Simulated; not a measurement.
# The cost of calculations on W2S4

W2S4 has 6 atoms, and is taken here with a charge of −1 and with spin multiplicity 2. A run at the RPA@PBE/def2-TZVPD level (270 basis functions) needed 23 s, on 4 threads of an Arm Neoverse V2, building on an earlier run. Every run below took under five minutes.

Neighbour distances: W–W 2.34 Å, W–S 2.20 to 2.41 Å. Single points, computed with an electronic-structure code. Settings: def2-TZVPD (270 functions); unrestricted; no search from other starts; core potential; started from an earlier run.

| Method | Energy (hartree) | Correlation energy (hartree) | Wall time | Hardware | Notes |
| --- | --- | --- | --- | --- | --- |
| PBE-D4 | −1726.77195 | – | 13 s | 4 threads, Arm Neoverse V2 |  |
| r²SCAN-D4 | −1727.30294 | – | 35 s | 4 threads, Arm Neoverse V2 |  |
| BHLYP-D4 | −1727.01640 | – | 97 s | 4 threads, Arm Neoverse V2 |  |
| CAM-B3LYP-D4 | −1727.22348 | – | 53 s | 4 threads, Arm Neoverse V2 |  |
| PBE0-D4 | −1726.75240 | – | 93 s | 4 threads, Arm Neoverse V1 |  |
| MP2 | −1724.63925 | −1.45400 | 18 s | 4 threads, Arm Neoverse V2 | 20 frozen orbitals |
| RPA@PBE | −1725.27401 | −2.25836 | 23 s | 4 threads, Arm Neoverse V2 | 20 frozen orbitals |

No ratio to PBE-D4 is drawn for the higher levels, because of different hardware or a start from an earlier run. ⟨S²⟩ of the unrestricted determinant reaches 2.56, against 0.75 for a pure spin state.

The RPA@PBE run was launched with `dft run in.yaml --threads 4 --pin off --events-out ev --progress --plain --max-ram 4787MiB`.

Times are wall-clock times, each measured once on a host shared with other jobs, which makes it rough. The program was a development build of December 2026, and later builds may differ in speed. The results hold for the settings shown, and need not be converged.
